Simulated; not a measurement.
# What PBE and r²SCAN cost for PtAl3

The system is a crystal of composition PtAl3. A relaxation of cell and atoms at the r²SCAN level (8 atoms, 4×4×4 k mesh) needed 16 s, on 1 thread of a virtual AMD Turin (Zen 5).

Starting cell: 8 atoms, space group Pm-3n, edges of 5.005 Å, angles of 90°, 15.67 Å³ per atom. Relaxations of cell and atoms, computed with an electronic-structure code. Settings: no spin polarisation.

| Method | Basis | k mesh | Relaxed volume (Å³/atom) | Gap (eV) | Wall time | Hardware |
| --- | --- | --- | --- | --- | --- | --- |
| PBE | PAW, 420 eV | 8×8×8 | 15.46 | none | 46 s | 1 thread, Arm Neoverse V1 |
| r²SCAN | PAW, 500 eV | 4×4×4 | 15.04 | none | 16 s | 1 thread, virtual AMD Turin (Zen 5) |

No cost ratio is given, since the runs differ in hardware and settings.

The r²SCAN run was launched with `dft run input.yaml --threads 1 --pin off --max-ram 3072MiB --backend cpu --events-out ev --progress --plain --runs-dir out`.

Times are wall-clock times, each measured once on a host shared with other jobs, which makes it rough. The program was a development build of December 2026, and later builds may differ in speed. Results belong to these settings; their convergence is not shown here.
